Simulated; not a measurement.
# What PBE and r²SCAN cost for BaTl2O4

The system is a crystal of composition BaTl2O4. A run at the r²SCAN level (14 atoms, 10×10×3 k mesh) needed 3.4 min, on 1 thread of an Arm Neoverse V2. Every run below took under five minutes.

Cell: 14 atoms, space group Cmcm, edges of 6.053, 6.053 and 11.056 Å, angles of 90°, 90° and 145.5°, 16.40 Å³ per atom. Single points with forces, stress, populations and field gradients, computed with an electronic-structure code. Settings: a 10×10×3 k mesh; no spin polarisation. Hardware for each run: 1 thread of an Arm Neoverse V2.
- PBE (plane waves to 420 eV with PAW): 88 s; no gap, pressure −0.5 GPa, largest force 0.133 eV/Å
- r²SCAN (plane waves to 500 eV with PAW): 3.4 min; gap 0.21 eV, pressure −4.4 GPa, largest force 0.216 eV/Å

No ratio is drawn from the two times, since the runs differ in settings.

The r²SCAN run was launched with `dft run input.yaml --threads 1 --pin off --max-ram 2560MiB --backend cpu --events-out ev --progress --plain --runs-dir out`.

Each time is the wall time of a single run on a shared host, where other jobs can slow it. The program was a development build of December 2026, and later builds may differ in speed. Gaps are read on the k mesh, which can miss the band edges. Results belong to these settings; their convergence is not shown here.
